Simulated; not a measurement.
The cost of calculations on C3H7FO2S2

C3H7FO2S2 (SMILES CCS(=O)(=O)SCF) has 15 atoms, and is taken here as neutral and with spin multiplicity 1. A run at the CCSD(T)/def2-SVP level (155 basis functions) needed 60 s, on 4 threads of an Arm Neoverse V1.

Neighbour distances include: S–S 2.20 Å, S–O 1.48 Å, C–S 1.81 to 1.83 Å, C–F 1.38 Å. Single points, run with an electronic-structure code. Hardware for each run: 4 threads of an Arm Neoverse V1.

Method   Basis                       Energy (hartree)  Correlation energy (hartree)  Wall time  Notes
MP2      def2-TZVPP (368 functions)  −1163.64380       −1.62099                      14 s       16 frozen orbitals
CCSD(T)  def2-SVP (155 functions)    −1162.61054       −1.36538                      60 s       16 frozen orbitals

No cost ratio is given, since the runs differ in settings.

Another geometry was used too. Neighbour distances include: S–S 2.11 Å, S–O 1.43 to 1.44 Å, C–S 1.81 to 1.82 Å, C–F 1.36 Å. Single point, computed with an electronic-structure code. Settings: def2-SVP (155 functions); no search from other starts. r²SCAN-D4 took 2.7 s on 4 threads of an Arm Neoverse V1. Result: energy −1164.37273 hartree.

The CCSD(T)/def2-SVP run was launched with:
    dft run input.yaml --threads 4 --pin off --max-ram 7830MiB --events-out events.jsonl --progress --plain --runs-dir runs

Each time is the wall time of a single run on a shared host, where other jobs can slow it. The program was a development build of December 2026, and later builds may differ in speed. Unless noted, its times include a search for a lower state from other starts. Results belong to these settings; their convergence is not shown here.
